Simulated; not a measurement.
# The cost of calculations on CH7BClNSi

CH7BClNSi (SMILES BN[SiH](C)Cl) has 12 atoms, and is taken here as neutral and with spin multiplicity 1. A run at the CCSD(T)/def2-TZVPP level (275 basis functions) needed 3.6 min, on 4 threads of an Arm Neoverse V1.

Neighbour distances include: Si–Cl 2.06 Å, Si–N 1.74 Å, Si–C 1.85 Å, B–N 1.40 Å. Single points, computed with an electronic-structure code. Hardware for each run: 4 threads of an Arm Neoverse V1.

| Method | Basis | Energy (hartree) | Correlation energy (hartree) | HOMO–LUMO gap (eV) | Dipole (D) | Wall time | Notes |
| --- | --- | --- | --- | --- | --- | --- | --- |
| PBE-D4 | def2-TZVPP (275 functions) | −871.30286 | – | 5.98 | 1.12 | 3.2 s | also forces |
| r²SCAN-D4 | def2-TZVPP (275 functions) | −871.68146 | – | 6.66 | 1.17 | 6.5 s | also forces |
| PBE0-D4 | def2-TZVPP (275 functions) | −871.39149 | – | 8.27 | – | 4.0 s |  |
| ωB97M-V | def2-TZVPP (275 functions) | −871.70460 | – | 12.37 | 1.16 | 15 s | also forces |
| ωB97X-V | def2-TZVPP (275 functions) | −871.66423 | – | 12.79 | – | 10 s |  |
| B2PLYP | def2-TZVPP (275 functions) | −871.45060 | – | – | – | 7.0 s | 13 frozen orbitals |
| MP2 | def2-QZVPP (521 functions) | −870.60797 | −0.86293 | – | – | 29 s | 13 frozen orbitals |
| CCSD(T) | def2-TZVPP (275 functions) | −870.61035 | −0.89326 | – | – | 3.6 min | 13 frozen orbitals |

On like hardware and at like settings, r²SCAN-D4/def2-TZVPP took about 2.1 times as long as PBE-D4/def2-TZVPP, and ωB97M-V/def2-TZVPP about 4.6 times. No ratio to PBE-D4/def2-TZVPP is drawn for the other higher levels, since the runs differ in settings.

The CCSD(T)/def2-TZVPP run was launched with `dft run in.yaml --threads 4 --pin off --events-out ev --progress --plain --max-ram 10444MiB`.

Times are wall-clock times, each measured once on a shared host, where other jobs can slow it. The times of the program are those of a development build of December 2026. Unless noted, its times include a search for a lower state from other starts. Results belong to these settings; their convergence is not shown here.
